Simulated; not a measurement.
# How long does CCSD(T) take for Si4O3?

Si4O3 has 7 atoms, and is taken here with a charge of +1 and with spin multiplicity 2. A run at the CCSD(T)/def2-SVP level (114 basis functions) took 28 s, on 4 threads of an Arm Neoverse V2, building on an earlier run.

Neighbour distances: Si–Si 2.74 Å, Si–O 1.65 to 1.80 Å. Single points, run with an electronic-structure code. Settings: unrestricted; no search from other starts; started from an earlier run. Each run used 4 threads of an Arm Neoverse V2.

| Method | Basis | Energy (hartree) | Correlation energy (hartree) | Wall time | Notes |
| --- | --- | --- | --- | --- | --- |
| PBE-D4 | def2-TZVP (241 functions) | −1382.84270 | – | 5.5 s | also forces |
| revPBE-D4 | def2-TZVP (241 functions) | −1383.35989 | – | 5.5 s |  |
| r²SCAN-D4 | def2-TZVP (241 functions) | −1383.41447 | – | 14 s |  |
| LC-ωPBE | def2-TZVP (241 functions) | −1383.05097 | – | 20 s |  |
| PBE0-D4 | def2-TZVP (241 functions) | −1382.90722 | – | 11 s |  |
| CCSD(T) | def2-SVP (114 functions) | −1380.50857 | −0.91067 | 28 s | 23 frozen orbitals |

No ratio to PBE-D4/def2-TZVP is drawn for the higher levels, since the runs differ in settings. ⟨S²⟩ of the unrestricted determinant reaches 1.31, against 0.75 for a pure spin state. The T1 diagnostic reaches 0.054, so coupled cluster is less dependable here than usual.

The CCSD(T)/def2-SVP run was launched with `dft run in.yaml --threads 4 --pin off --events-out ev --progress --plain --max-ram 4787MiB`.

Each time is the wall time of a single run on a shared host, where other jobs can slow it. The times of the program are those of a development build of December 2026. The results hold for the settings shown, and need not be converged.
